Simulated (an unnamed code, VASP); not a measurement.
# LuGa3Sb4: PBEsol and r²SCAN

The system is a crystal of composition LuGa3Sb4. A relaxation of cell and atoms at the r²SCAN+rVV10 level (8 atoms, 4×4×4 k mesh) needed 66 s in the unnamed code, on 4 threads of an Arm Neoverse V1.

Starting cell: 8 atoms, space group P-43m, edges of 6.304 Å, angles of 90°, 31.31 Å³ per atom. Relaxation of cell and atoms, run with the unnamed code. Further output: fields on a grid. Settings: plane waves to 500 eV with PAW; a 4×4×4 k mesh; no spin polarisation. r²SCAN+rVV10 took 66 s on 4 threads of an Arm Neoverse V1. Result: relaxed volume 31.39 Å³/atom, gap 0.58 eV.

The cell is the same as at the start above. Single point with forces, stress and fields on a grid, run with VASP 6.6.1. Settings: plane waves to 600 eV with PAW (Ga_d, Lu, Sb); a 4×4×4 k mesh; no spin polarisation; PBEsol. Result: gap 0.23 eV, pressure 0.1 GPa, largest force 0.007 eV/Å.

The r²SCAN+rVV10 run was launched with `dft run input.yaml --threads 4 --pin off --max-ram 4608MiB --backend cpu --events-out ev --progress --plain --runs-dir out`.

Each time is the wall time of a single run on a host shared with other jobs, which makes it rough. The times of the unnamed code are those of a development build of December 2026. Gaps are read on the k mesh, which can miss the band edges. The results hold for the settings shown, and need not be converged.
